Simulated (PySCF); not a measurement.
# What BP86 and B3LYP cost for C2H2O2Ta

C2H2O2Ta has 7 atoms, and is taken here with a charge of +1 and with spin multiplicity 3, which need not be its ground state. A run at the B3LYP level (98 basis functions) took 6.5 s in PySCF, on 2 threads of an Arm Neoverse V1, building on an earlier run. Every run below took under ten seconds.

Neighbour distances: Ta–C 2.10 Å, C–O 1.15 Å, Ta–H 1.74 Å. Single points with forces, run with PySCF 2.14.0. Settings: Ta def2-SVP with ECP60, H def2-SVP, C def2-SVP, O def2-SVP (98 functions); unrestricted; density fitting; started from an earlier run. Each one ran with 2 threads of an Arm Neoverse V1.

| Method | Energy (hartree) | Wall time |
| --- | --- | --- |
| BP86 | −284.45365 | 5.8 s |
| revPBE | −284.36032 | 5.8 s |
| M06-L | −284.35117 | 9.7 s |
| B3LYP | −284.35613 | 6.5 s |

No ratio to BP86 is drawn for M06-L or B3LYP, because of a start from an earlier run.

The B3LYP run was launched with `OMP_NUM_THREADS=2 python run.py`.

Each time is the wall time of a single run on a shared host, where other jobs can slow it. The results hold for the settings shown, and need not be converged.
